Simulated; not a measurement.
# CH2OSi2 at 6 levels of theory: results, times and hardware

CH2OSi2 has 6 atoms, and is taken here as neutral and with spin multiplicity 1. A run at the CCSD(T)/def2-TZVPP level (174 basis functions) finished in 30 s, on 2 threads of an Arm Neoverse V2. Every run below took under a minute.

Neighbour distances: Si–O 1.51 Å, Si–C 1.69 to 1.70 Å, Si–H 1.48 to 1.49 Å. Single points, run with an electronic-structure code. Settings: def2-TZVPP (174 functions). Each one ran with 2 threads of an Arm Neoverse V2.

| Method | Energy (hartree) | Correlation energy (hartree) | HOMO–LUMO gap (eV) | Wall time | Notes |
| --- | --- | --- | --- | --- | --- |
| PBE-D4 | −693.07106 | – | – | 1.6 s |  |
| r²SCAN-D4 | −693.37458 | – | – | 3.6 s |  |
| B3LYP-D4 | −693.53342 | – | – | 2.5 s |  |
| PBE0-D4 | −693.11090 | – | 4.88 | 2.3 s |  |
| ωB97M-V | −693.40955 | – | – | 8.0 s |  |
| CCSD(T) | −692.37664 | −0.66620 | – | 30 s | 12 frozen orbitals |

On like hardware and at like settings, r²SCAN-D4 took about 2.2 times as long as PBE-D4, ωB97M-V about 4.9 times and CCSD(T) about 18 times.

The CCSD(T) run was launched with `dft run in.yaml --threads 2 --pin off --events-out ev --progress --plain --max-ram 4352MiB`.

Times are wall-clock times, each measured once on a shared host, where other jobs can slow it. The program was a development build of December 2026, and later builds may differ in speed. Unless noted, its times include a search for a lower state from other starts. The results hold for the settings shown, and need not be converged.
